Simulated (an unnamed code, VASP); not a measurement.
# How long does HSE06 take for BeLa8Al7O24?

The system is a supercell of composition BeLa8Al7O24. A run at the HSE06 level (40 atoms, 1×1×1 shifted k mesh) needed 38 s in the unnamed code, on one NVIDIA H100 GPU and 2 threads of an AMD EPYC 7R13 (Zen 3).

Cell: 40 atoms, edges of 7.544 Å, angles of 90°, 10.73 Å³ per atom. Single points with forces, populations and analysis of states, run with the unnamed code. Settings: a 1×1×1 shifted k mesh; spin-polarised; symmetry off.
- r²SCAN (plane waves to 500 eV with PAW; also fields on a grid): 1.8 min on 2 threads of an AMD EPYC 7R13 (Zen 3); gap 0.08 eV, largest force 0.219 eV/Å, net moment 1.00 μB
- HSE06 (plane waves to 420 eV with PAW): 38 s on one NVIDIA H100 GPU and 2 threads of an AMD EPYC 7R13 (Zen 3); gap 0.69 eV, largest force 0.585 eV/Å, net moment 1.00 μB

No ratio is drawn from the two times, since the runs differ in hardware and settings. At one k point in this cell, the results of HSE06 may be off.

Starting cell: 40 atoms, edges of 7.544 Å, angles of 90°, 10.73 Å³ per atom. Its atoms' positions may differ from those above. Relaxation of the atoms, computed with VASP 6.6.1. Further output: populations. Settings: plane waves to 520 eV with PAW (Al, Be, La, O); a 1×1×1 shifted k mesh; spin-polarised; symmetry off; PBEsol.

A busy host probably lengthened the run of PBEsol.

The HSE06 run was launched with `dft run in.yaml --threads 2 --pin off --max-ram 30400MiB --runs-dir r --events-out ev --progress --plain --backend cuda --devices 0, --max-vram 18GiB`.

Times are wall-clock times, each measured once on a host shared with other jobs, which makes it rough. Other jobs may have used the GPU too. The times of the unnamed code are those of a development build of December 2026. With spin, its times can include a search for a lower state. Gaps lie between the cell's highest filled and lowest empty level on the k mesh. The 1×1×1 mesh is coarse, and a denser one would cost more. The results hold for the settings shown, and need not be converged.
